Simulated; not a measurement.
# How long does HSE06 take for Si15C15Te?

The system is a supercell of composition Si15C15Te with a charge of +1 per cell. A run at the HSE06 level (31 atoms, 1×1×1 shifted k mesh) took 45 s, on one NVIDIA H100 GPU and 2 threads of an AMD EPYC 7R13 (Zen 3), building on an earlier run. Every run below took under a minute.

Cell: 31 atoms, edges of 7.586 Å, angles of 109.5°, 10.84 Å³ per atom. Single points with forces, run with an electronic-structure code. Settings: a 1×1×1 shifted k mesh; spin-polarised; total moment held. Each one ran with one NVIDIA H100 GPU and 2 threads of an AMD EPYC 7R13 (Zen 3).

| Method | Basis | Gap (eV) | Largest force (eV/Å) | Net moment (μB) | Wall time | Notes |
| --- | --- | --- | --- | --- | --- | --- |
| PBE | PAW (an earlier set), 550 eV | 0.28 | 0.003 | 1.00 | 4.7 s |  |
| r²SCAN | PAW (an earlier set), 500 eV | 0.59 | 0.133 | 1.00 | 9.2 s |  |
| HSE06 | PAW (an earlier set), 420 eV | – | 0.109 | – | 45 s | started from an earlier run; also populations, field gradients and analysis of states |

No ratio to PBE is drawn for r²SCAN or HSE06, since the runs differ in settings. At one k point in this cell, the results of HSE06 may be off.

Times are wall-clock times, each measured once on a host shared with other jobs, which makes it rough. Other jobs may have used the GPU too. The times of the program are those of a development build of December 2026. With spin, its times can include a search for a lower state. Gaps lie between the cell's highest filled and lowest empty level on the k mesh. The 1×1×1 mesh is coarse, and a denser one would cost more. The results hold for the settings shown, and need not be converged.
